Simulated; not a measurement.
# ZnInSi2H5: results and run times by method

ZnInSi2H5 has 9 atoms, and is taken here as neutral and with spin multiplicity 1. A run at the r²SCAN-D4/def2-SVP level (118 basis functions) finished in 1.7 s, on 2 threads of an Intel Xeon 6975P-C (Granite Rapids).

Neighbour distances: Zn–In 2.90 Å, In–Si 2.86 Å, Si–Si 2.34 Å, Si–H 1.46 to 1.50 Å. No bond of normal length joins ZnInSi2H4 and H, which come within 2.30 Å. Single points, computed with an electronic-structure code. Each run used 2 threads of an Intel Xeon 6975P-C (Granite Rapids).

| Method | Basis | Energy (hartree) | HOMO–LUMO gap (eV) | Wall time | Notes |
| --- | --- | --- | --- | --- | --- |
| r²SCAN-D4 | def2-SVP (118 functions) | −2550.99503 | 2.05 | 1.7 s | no search from other starts; core potential |
| HF | STO-3G (68 functions) | −8014.01710 | – | 7.5 s |  |

No cost ratio is given, since the runs differ in settings.

The r²SCAN-D4/def2-SVP run was launched with `dft run input.yaml --threads 2 --pin off --max-ram 4350MiB --events-out events.jsonl --progress --plain --runs-dir runs`.

Each time is the wall time of a single run on a shared host, where other jobs can slow it. The times of the program are those of a development build of December 2026. Unless noted, its times include a search for a lower state from other starts. Results belong to these settings; their convergence is not shown here.
